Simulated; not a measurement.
# PdP2H6: results and run times by method

PdP2H6 has 9 atoms, and is taken here as neutral and with spin multiplicity 3, which need not be its ground state. A run at the PBE0-D4/def2-TZVP level (150 basis functions) took 12 s, on 4 threads of an Arm Neoverse V1.

Neighbour distances: Pd–P 2.26 Å, P–H 1.42 Å. Single points, computed with an electronic-structure code. Settings: def2-TZVP (150 functions); unrestricted; no search from other starts; core potential. Each run used 4 threads of an Arm Neoverse V1.

| Method | Energy (hartree) | Wall time | Notes |
| --- | --- | --- | --- |
| PBE-D4 | −813.86954 | 5.5 s | started from an earlier run |
| r²SCAN-D4 | −814.16306 | 13 s | started from an earlier run |
| PBE0-D4 | −813.90058 | 12 s |  |

No ratio to PBE-D4 is drawn for r²SCAN-D4 or PBE0-D4, because of different settings or a start from an earlier run.

The PBE0-D4 run was launched with `dft run in.yaml --threads 4 --pin off --events-out ev --progress --plain --max-ram 3916MiB`.

Each time is the wall time of a single run on a host shared with other jobs, which makes it rough. The times of the program are those of a development build of December 2026. The results hold for the settings shown, and need not be converged.
